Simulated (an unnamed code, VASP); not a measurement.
# Timings for CsTlF3: PBEsol and r²SCAN

The system is a crystal of composition CsTlF3. A relaxation of cell and atoms at the r²SCAN+rVV10 level (10 atoms, 6×6×4 k mesh) finished in 65 s in the unnamed code, on 4 threads of an Arm Neoverse V1.

Starting cell: 10 atoms, space group P6_3/mmc, edges of 6.537, 6.537 and 6.115 Å, angles of 90°, 90° and 120°, 22.63 Å³ per atom. Relaxation of cell and atoms, run with the unnamed code. Settings: plane waves to 500 eV with PAW; a 6×6×4 k mesh; no spin polarisation. r²SCAN+rVV10 took 65 s on 4 threads of an Arm Neoverse V1. Result: relaxed volume 21.46 Å³/atom, no gap.

The cell is the same as at the start above. Single point with forces and stress, run with VASP 6.6.1. Settings: plane waves to 600 eV with PAW (Cs_sv, F, Tl_d); a 6×6×6 k mesh; no spin polarisation; PBEsol. Result: no gap, pressure −0.1 GPa, largest force 0.012 eV/Å.

The r²SCAN+rVV10 run was launched with `dft run input.yaml --threads 4 --pin off --max-ram 4608MiB --backend cpu --events-out ev --progress --plain --runs-dir out`.

Times are wall-clock times, each measured once on a shared host, where other jobs can slow it. The unnamed code was a development build of December 2026, and later builds may differ in speed. The results hold for the settings shown, and need not be converged.
